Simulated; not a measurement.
The cost of calculations on CH5B4

CH5B4 has 10 atoms, and is taken here with a charge of −1 and with spin multiplicity 3, which need not be its ground state. A run at the PBE0-D4/def2-TZVPD level (230 basis functions) finished in 38 s, on 4 threads of an Arm Neoverse V1.

Neighbour distances: B–C 1.56 Å, B–B 1.68 to 1.83 Å, C–H 1.09 Å, B–H 1.21 to 1.22 Å. Single points, run with an electronic-structure code. Settings: def2-TZVPD (230 functions); unrestricted; no search from other starts. Hardware for each run: 4 threads of an Arm Neoverse V1.

Method     Energy (hartree)  Wall time  Notes
PBE-D4     −140.22991        26 s       started from an earlier run
r²SCAN-D4  −140.35204        55 s       started from an earlier run
PBE0-D4    −140.25482        38 s

No ratio to PBE-D4 is drawn for r²SCAN-D4 or PBE0-D4, because of different settings or a start from an earlier run. The highest filled level lies above zero in at least one run, where the extra charge is then held only by the finite basis.

The PBE0-D4 run was launched with:
    dft run in.yaml --threads 4 --pin off --events-out ev --progress --plain --max-ram 3916MiB

Times are wall-clock times, each measured once on a host shared with other jobs, which makes it rough. The times of the program are those of a development build of December 2026. The results hold for the settings shown, and need not be converged.
